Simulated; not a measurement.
# How long does r²SCAN take for Ir16H?

The system is a supercell of composition Ir16H. A run at the r²SCAN level (17 atoms, 3×3×3 k mesh) took 6.9 s, on 8 threads of an AMD EPYC 9R45 (Zen 5). Every run below took under a minute.

Cell: 17 atoms, edges of 6.703 Å, angles of 109.5°, 13.64 Å³ per atom. Single points with forces, run with an electronic-structure code. Settings: no spin polarisation. Each one ran with 8 threads of an AMD EPYC 9R45 (Zen 5).
- PBE (plane waves to 420 eV with PAW (an earlier set); 6×6×6 mesh): 21 s; no gap, largest force 0.085 eV/Å
- r²SCAN (plane waves to 500 eV with PAW (an earlier set); 3×3×3 mesh): 6.9 s; no gap, largest force 0.066 eV/Å

No cost ratio is given, since the runs differ in settings.

The r²SCAN run was launched with `dft run input.yaml --threads 8 --pin off --max-ram 18841MiB --backend cpu --events-out ev --progress --plain --runs-dir out`.

Times are wall-clock times, each measured once on a host shared with other jobs, which makes it rough. The program was a development build of December 2026, and later builds may differ in speed. The results hold for the settings shown, and need not be converged.
